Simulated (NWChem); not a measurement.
# The cost of calculations on GaNH5Cl

GaNH5Cl (SMILES [NH3+][GaH2-][Cl]) has 8 atoms, and is taken here as neutral and with spin multiplicity 1. A run at the PBE0/def2-SVP level (89 basis functions) needed 18 s in NWChem, on 1 thread of an AMD EPYC 9R45 (Zen 5). Every run below took under a minute.

Neighbour distances: Ga–Cl 2.08 Å, Ga–N 2.20 Å, Ga–H 1.55 Å, N–H 1.02 Å. Single points with forces, run with NWChem 7.3.0. Settings: def2-SVP (89 functions). Each run used 1 thread of an AMD EPYC 9R45 (Zen 5).

| Method | Energy (hartree) | HOMO–LUMO gap (eV) | Dipole (D) | Wall time |
| --- | --- | --- | --- | --- |
| HF | −2439.74770 | – | – | 11 s |
| PBE0 | −2441.97594 | 7.48 | 5.68 | 18 s |

No cost ratio is given, since the runs differ in settings.

The PBE0 run was launched with `python run.py`.

Each time is the wall time of a single run on a shared host, where other jobs can slow it. The results hold for the settings shown, and need not be converged.
